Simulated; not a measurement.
# BSnH3S: results and run times by method

BSnH3S has 6 atoms, and is taken here as neutral and with spin multiplicity 1. A run at the CCSD(T)/def2-TZVPP level (165 basis functions) needed 38 s, on 2 threads of an Arm Neoverse V2. Every run below took under a minute.

Neighbour distances include: B–Sn 2.28 Å, B–S 1.77 Å, Sn–H 1.77 Å, S–H 1.35 Å. Single points, run with an electronic-structure code. Settings: def2-TZVPP (165 functions); core potential. Each one ran with 2 threads of an Arm Neoverse V2.

| Method | Energy (hartree) | Correlation energy (hartree) | HOMO–LUMO gap (eV) | Wall time | Notes |
| --- | --- | --- | --- | --- | --- |
| PBE-D4 | −638.93350 | – | – | 1.6 s |  |
| r²SCAN-D4 | −639.18097 | – | – | 3.8 s |  |
| B3LYP-D4 | −639.25702 | – | – | 3.0 s |  |
| PBE0-D4 | −638.97990 | – | 3.37 | 2.6 s |  |
| ωB97M-V | −639.05656 | – | – | 9.5 s |  |
| CCSD(T) | −637.95776 | −0.64049 | – | 38 s | 10 frozen orbitals |

On like hardware and at like settings, r²SCAN-D4 took about 2.3 times as long as PBE-D4, ωB97M-V about 5.8 times and CCSD(T) about 23 times.

The CCSD(T) run was launched with `dft run in.yaml --threads 2 --pin off --events-out ev --progress --plain --max-ram 4352MiB`.

Times are wall-clock times, each measured once on a shared host, where other jobs can slow it. The times of the program are those of a development build of December 2026. Unless noted, its times include a search for a lower state from other starts. Results belong to these settings; their convergence is not shown here.
